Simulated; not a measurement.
# CH6CuP: results and run times by method

CH6CuP has 9 atoms, and is taken here as neutral and with spin multiplicity 3, which need not be its ground state. A run at the PBE0-D4/def2-TZVP level (149 basis functions) needed 17 s, on 2 threads of an Arm Neoverse V2. Every run below took under a minute.

Neighbour distances: Cu–P 2.17 Å, Cu–C 1.91 Å, P–H 1.41 Å, C–H 1.10 Å. Single points, run with an electronic-structure code. Settings: def2-TZVP (149 functions); unrestricted; no search from other starts. Each one ran with 2 threads of an Arm Neoverse V2.

| Method | Energy (hartree) | Wall time | Notes |
| --- | --- | --- | --- |
| PBE-D4 | −2023.00826 | 9.5 s | started from an earlier run |
| r²SCAN-D4 | −2023.40827 | 23 s | started from an earlier run |
| PBE0-D4 | −2023.04011 | 17 s |  |

No ratio to PBE-D4 is drawn for r²SCAN-D4 or PBE0-D4, because of different settings or a start from an earlier run.

The PBE0-D4 run was launched with `dft run in.yaml --threads 2 --pin off --events-out ev --progress --plain --max-ram 4352MiB`.

Each time is the wall time of a single run on a host shared with other jobs, which makes it rough. The program was a development build of December 2026, and later builds may differ in speed. Results belong to these settings; their convergence is not shown here.
